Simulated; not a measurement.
# What HF and r²SCAN cost for CH5Si2

CH5Si2 has 8 atoms, and is taken here with a charge of −1 and with spin multiplicity 1. A run at the r²SCAN-D4/def2-SVPD level (108 basis functions) finished in 1.4 s, on 2 threads of an Arm Neoverse V2. Every run below took under ten seconds.

Neighbour distances: Si–C 1.76 Å, Si–H 1.49 Å, C–H 1.08 to 1.09 Å. No bond of normal length joins CH2Si, SiH2 and H, which come within 1.99 Å. Single points, run with an electronic-structure code. Each run used 2 threads of an Arm Neoverse V2.

| Method | Basis | Energy (hartree) | Wall time | Notes |
| --- | --- | --- | --- | --- |
| r²SCAN-D4 | def2-SVPD (108 functions) | −619.70429 | 1.4 s | no search from other starts |
| HF | STO-3G (28 functions) | −611.10663 | 0.08 s |  |

No cost ratio is given, since the runs differ in settings.

The r²SCAN-D4/def2-SVPD run was launched with `dft run input.yaml --threads 2 --pin off --max-ram 4350MiB --events-out events.jsonl --progress --plain --runs-dir runs`.

Each time is the wall time of a single run on a shared host, where other jobs can slow it. The times of the program are those of a development build of December 2026. Unless noted, its times include a search for a lower state from other starts. The results hold for the settings shown, and need not be converged.
